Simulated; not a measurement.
# Timings for CH4SbSi: HF and r²SCAN

CH4SbSi (SMILES [CH3][Sb]=[SiH]) has 7 atoms, and is taken here as neutral and with spin multiplicity 2. A run at the r²SCAN-D4/def2-SVP level (78 basis functions) finished in 3.9 s, on 1 thread of an Intel Xeon Platinum 8259CL (Cascade Lake).

Neighbour distances: Si–Sb 2.58 Å, C–Sb 2.18 Å, Si–H 1.51 Å, C–H 1.08 Å. Single points, computed with an electronic-structure code. Settings: unrestricted. Each run used 1 thread of an Intel Xeon Platinum 8259CL (Cascade Lake).

| Method | Basis | Energy (hartree) | Wall time | Notes |
| --- | --- | --- | --- | --- |
| r²SCAN-D4 | def2-SVP (78 functions) | −570.09425 | 3.9 s | no search from other starts; core potential |
| HF | STO-3G (45 functions) | −6576.64110 | 3.9 s |  |

No cost ratio is given, since the runs differ in settings. ⟨S²⟩ of the unrestricted determinant reaches 1.00, against 0.75 for a pure spin state.

The r²SCAN-D4/def2-SVP run was launched with `dft run input.yaml --threads 1 --pin off --max-ram 2610MiB --events-out events.jsonl --progress --plain --runs-dir runs`.

Each time is the wall time of a single run on a host shared with other jobs, which makes it rough. The program was a development build of December 2026, and later builds may differ in speed. Unless noted, its times include a search for a lower state from other starts. The results hold for the settings shown, and need not be converged.
